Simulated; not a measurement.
# C2H9GeN at 11 levels of theory: results, times and hardware

C2H9GeN (SMILES C[CH2][GeH2][NH2]) has 13 atoms, and is taken here as neutral and with spin multiplicity 1. A run at the CCSD(T)/def2-TZVPP level (267 basis functions) finished in 5.6 min, on 4 threads of an Arm Neoverse V1. Every run below took under ten minutes.

Neighbour distances include: Ge–N 1.85 Å, Ge–C 1.96 Å, C–C 1.52 Å, Ge–H 1.54 Å. Single points, computed with an electronic-structure code. Each run used 4 threads of an Arm Neoverse V1.

| Method | Basis | Energy (hartree) | Correlation energy (hartree) | HOMO–LUMO gap (eV) | Dipole (D) | Wall time | Notes |
| --- | --- | --- | --- | --- | --- | --- | --- |
| LDA | def2-TZVPP (267 functions) | −2209.04537 | – | 5.32 | – | 1.6 s |  |
| BLYP-D4 | def2-TZVPP (267 functions) | −2213.44415 | – | 5.27 | – | 2.7 s |  |
| B97M-V | def2-TZVPP (267 functions) | −2213.05549 | – | 5.95 | – | 13 s |  |
| r²SCAN-D4 | def2-TZVPP (267 functions) | −2213.35831 | – | 6.21 | 1.66 | 6.5 s | also forces |
| HSE06-D4 | def2-TZVPP (267 functions) | −2213.01951 | – | 6.80 | – | 4.4 s |  |
| PBE0-D4 | def2-TZVPP (267 functions) | −2213.02803 | – | 7.57 | – | 4.0 s |  |
| r²SCAN0-D4 | def2-TZVPP (267 functions) | −2213.32794 | – | 8.12 | – | 7.0 s |  |
| B2PLYP | def2-TZVPP (267 functions) | −2212.95551 | – | – | – | 7.5 s | 12 frozen orbitals |
| MP2 | def2-QZVPP (530 functions) | −2212.04804 | −1.14179 | – | – | 38 s | 12 frozen orbitals |
| RPA@PBE | def2-TZVPP (267 functions) | −2212.18517 | −1.38468 | – | – | 7.5 s | 12 frozen orbitals |
| CCSD(T) | def2-TZVPP (267 functions) | −2211.77085 | −0.91323 | – | – | 5.6 min | 12 frozen orbitals |

On like hardware and at like settings, B2PLYP/def2-TZVPP took about 4.7 times as long as LDA/def2-TZVPP, RPA@PBE/def2-TZVPP about 4.7 times and CCSD(T)/def2-TZVPP about 210 times. No ratio to LDA/def2-TZVPP is drawn for r²SCAN-D4/def2-TZVPP or MP2/def2-QZVPP, since the runs differ in settings.

The CCSD(T)/def2-TZVPP run was launched with `dft run in.yaml --threads 4 --pin off --events-out ev --progress --plain --max-ram 10444MiB`.

Each time is the wall time of a single run on a shared host, where other jobs can slow it. The times of the program are those of a development build of December 2026. Unless noted, its times include a search for a lower state from other starts. Results belong to these settings; their convergence is not shown here.
